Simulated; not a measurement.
# What PBEsol and HSE06 cost for Pb7SnTe8

The system is a periodic cell of composition Pb7SnTe8. A run at the HSE06 level (64 atoms, 1×1×1 shifted k mesh) needed 2.3 min, on one NVIDIA H100 GPU and 4 threads of an AMD EPYC 7R13 (Zen 3).

Cell: 64 atoms, edges of 12.854 Å, angles of 90°, 33.19 Å³ per atom. Single point with forces, populations, fields on a grid and analysis of states, run with an electronic-structure code. Settings: plane waves to 420 eV with PAW; a 1×1×1 shifted k mesh; no spin polarisation; symmetry off. HSE06 took 2.3 min on one NVIDIA H100 GPU and 4 threads of an AMD EPYC 7R13 (Zen 3). Result: largest force 0.017 eV/Å.

At one k point in this cell, the results of HSE06 may be off.

Starting cell: 64 atoms, edges of 12.843 Å, angles of 90°, 33.10 Å³ per atom. Relaxation of the atoms and part of the cell, run with an electronic-structure code. Further output: populations and fields on a grid. Settings: plane waves to 420 eV with PAW; a 1×1×1 shifted k mesh; no spin polarisation; symmetry off. PBEsol took 18 s on one NVIDIA H100 GPU and 4 threads of an AMD EPYC 7R13 (Zen 3). Result: relaxed volume 33.19 Å³/atom, gap 1.12 eV.

The HSE06 run was launched with `dft run in.yaml --threads 4 --pin off --max-ram 61750MiB --runs-dir r --events-out ev --progress --plain --backend cuda --devices 0, --max-vram 37GiB`.

Each time is the wall time of a single run on a host shared with other jobs, which makes it rough. Other jobs may have used the GPU too. The times of the program are those of a development build of December 2026. Gaps are read on the k mesh, which can miss the band edges. Results belong to these settings; their convergence is not shown here.
